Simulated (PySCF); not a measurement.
# Timings for C4H7BS: PBE, B3LYP and more

C4H7BS has 13 atoms, and is taken here as neutral and with spin multiplicity 1. An NMR calculation at the B3LYP/pcSseg-1 level (144 basis functions) finished in 14 s in PySCF, on 1 thread of an Arm Neoverse V2. Every run below took under a minute.

Neighbour distances include: C–S 1.73 to 1.84 Å, C–C 1.36 to 1.52 Å, B–C 1.57 to 1.96 Å, C–H 1.09 to 1.10 Å. NMR calculations, computed with PySCF 2.14.0 (with in-house routines). Settings: pcSseg-1 (144 functions); density fitting.
- B97-D: 20 s on 1 thread of an Arm Neoverse V2; mean C shielding 92.1 ppm, mean H shielding 27.21 ppm, HOMO–LUMO gap 3.11 eV
- PBE: 19 s on 1 thread of an Arm Neoverse V2; mean C shielding 90.3 ppm, mean H shielding 26.91 ppm, HOMO–LUMO gap 3.01 eV
- B3LYP: 14 s on 1 thread of an Arm Neoverse V2; mean C shielding 88.3 ppm, mean H shielding 27.20 ppm, HOMO–LUMO gap 4.55 eV
- PBE0: 18 s on 1 thread of an Arm Neoverse N1; mean C shielding 94.2 ppm, mean H shielding 27.01 ppm, HOMO–LUMO gap 4.91 eV

On like hardware and at like settings, B3LYP took about 0.73 times as long as PBE. A ratio under one can come from fewer iterations or a quieter host. No ratio to PBE is drawn for PBE0, since the runs differ in hardware.

Each time is the wall time of a single run on a shared host, where other jobs can slow it. Results belong to these settings; their convergence is not shown here.
